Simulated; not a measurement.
# How long does CCSD(T) take for CH4ClGeNO?

CH4ClGeNO (SMILES N[C](=O)[GeH2][Cl]) has 9 atoms, and is taken here as neutral and with spin multiplicity 1. A run at the CCSD(T)/def2-TZVPP level (239 basis functions) needed 3.7 min, on 4 threads of an Arm Neoverse V1. Every run below took under five minutes.

Neighbour distances include: Ge–Cl 2.17 Å, Ge–C 1.99 Å, C–O 1.21 Å, C–N 1.34 Å. Single points, run with an electronic-structure code. Hardware for each run: 4 threads of an Arm Neoverse V1.

| Method | Basis | Energy (hartree) | Correlation energy (hartree) | HOMO–LUMO gap (eV) | Dipole (D) | Wall time | Notes |
| --- | --- | --- | --- | --- | --- | --- | --- |
| PBE-D4 | def2-TZVPP (239 functions) | −2707.14797 | – | 4.58 | 1.72 | 2.6 s | also forces |
| r²SCAN-D4 | def2-TZVPP (239 functions) | −2707.70917 | – | 5.04 | 1.72 | 5.5 s | also forces |
| PBE0-D4 | def2-TZVPP (239 functions) | −2707.23767 | – | 7.00 | – | 3.5 s |  |
| ωB97M-V | def2-TZVPP (239 functions) | −2707.63574 | – | 11.31 | 1.69 | 13 s | also forces |
| ωB97X-V | def2-TZVPP (239 functions) | −2707.51948 | – | 11.60 | – | 8.5 s |  |
| B2PLYP | def2-TZVPP (239 functions) | −2707.21032 | – | – | – | 6.5 s | 17 frozen orbitals |
| MP2 | def2-QZVPP (450 functions) | −2705.94403 | −1.36639 | – | – | 25 s | 17 frozen orbitals |
| CCSD(T) | def2-TZVPP (239 functions) | −2705.62692 | −1.11170 | – | – | 3.7 min | 17 frozen orbitals |

With matching settings and hardware, r²SCAN-D4/def2-TZVPP took about 2.2 times as long as PBE-D4/def2-TZVPP, and ωB97M-V/def2-TZVPP about 4.9 times. No ratio to PBE-D4/def2-TZVPP is drawn for the other higher levels, since the runs differ in settings.

The CCSD(T)/def2-TZVPP run was launched with `dft run in.yaml --threads 4 --pin off --events-out ev --progress --plain --max-ram 10444MiB`.

Times are wall-clock times, each measured once on a host shared with other jobs, which makes it rough. The times of the program are those of a development build of December 2026. Unless noted, its times include a search for a lower state from other starts. Results belong to these settings; their convergence is not shown here.
